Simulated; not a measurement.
# How long does PBE0 take for C3H12ClN3Si?

C3H12ClN3Si has 20 atoms, and is taken here as neutral and with spin multiplicity 3, which need not be its ground state. A run at the PBE0-D4/def2-TZVP level (332 basis functions) needed 30 s, on 4 threads of an Intel Xeon at 2.7 GHz. Every run below took under five minutes.

Neighbour distances include: Si–Cl 2.12 Å, Si–N 1.71 Å, C–N 1.45 Å, N–H 1.02 Å. Single points, computed with an electronic-structure code. Settings: def2-TZVP (332 functions); unrestricted; no search from other starts. Each run used 4 threads of an Intel Xeon at 2.7 GHz.
- PBE-D4 (started from an earlier run): 18 s; energy −1034.87006 hartree
- r²SCAN-D4 (started from an earlier run): 88 s; energy −1035.32922 hartree
- PBE0-D4: 30 s; energy −1034.94579 hartree

No ratio to PBE-D4 is drawn for r²SCAN-D4 or PBE0-D4, because of different settings or a start from an earlier run.

The PBE0-D4 run was launched with `dft run in.yaml --threads 4 --pin off --events-out ev --progress --plain --max-ram 4787MiB`.

Times are wall-clock times, each measured once on a host shared with other jobs, which makes it rough. The program was a development build of December 2026, and later builds may differ in speed. The results hold for the settings shown, and need not be converged.
